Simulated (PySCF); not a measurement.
# How long does PBE0 take for CH6B2ClN?

CH6B2ClN (SMILES BNB(C)Cl) has 11 atoms, and is taken here as neutral and with spin multiplicity 1. A run at the PBE0/def2-SVP level (104 basis functions) finished in 3.1 s in PySCF, on 1 thread of an Arm Neoverse V1. Every run below took under ten seconds.

Neighbour distances include: B–Cl 1.72 Å, B–N 1.41 to 1.42 Å, B–C 1.59 Å, N–H 1.01 Å. NMR calculation, computed with PySCF 2.14.0 (with in-house routines). Settings: pcSseg-1 (122 functions); density fitting; continuum solvent, benzene. mPW1PW91 took 7.6 s on 1 thread of an Arm Neoverse V1. Result: mean C shielding 175.6 ppm, mean H shielding 28.28 ppm, HOMO–LUMO gap 7.56 eV.

The geometry is the same as above. Single point, run with PySCF 2.14.0 (with in-house routines). Settings: def2-SVP (104 functions); density fitting; continuum solvent, benzene. PBE0 took 3.1 s on 1 thread of an Arm Neoverse V1. Result: energy −605.89976 hartree, HOMO–LUMO gap 7.48 eV, dipole 2.48 D.

Times are wall-clock times, each measured once on a shared host, where other jobs can slow it. Results belong to these settings; their convergence is not shown here.
